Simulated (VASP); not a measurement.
# How long does r²SCAN take for IrC?

The system is a crystal of composition IrC. A run at the r²SCAN+U level (2 atoms, 10×10×10 k mesh) needed 24 s in VASP, with 1 MPI rank on an Intel Xeon 6975P-C (Granite Rapids). Every run below took under a minute.

Cell: 2 atoms, space group F-43m, edges of 3.267 Å, angles of 60°, 12.33 Å³ per atom. Single points with fields on a grid, run with VASP 6.6.1. Settings: plane waves to 520 eV with PAW (C, Ir); a 10×10×10 k mesh; no spin polarisation.
- PBE: 16 s with 1 MPI rank on an Intel Xeon Platinum 8375C (Ice Lake); no gap, pressure 2.0 GPa
- r²SCAN+U (U = 5 eV on Ir): 24 s with 1 MPI rank on an Intel Xeon 6975P-C (Granite Rapids); no gap, pressure −14.8 GPa

No ratio is drawn from the two times, since the runs differ in hardware and settings.

The r²SCAN+U run was launched with `mpirun -np 1 vasp_std > vasp.out`.

Times are wall-clock times, each measured once on a shared host, where other jobs can slow it. Results belong to these settings; their convergence is not shown here.
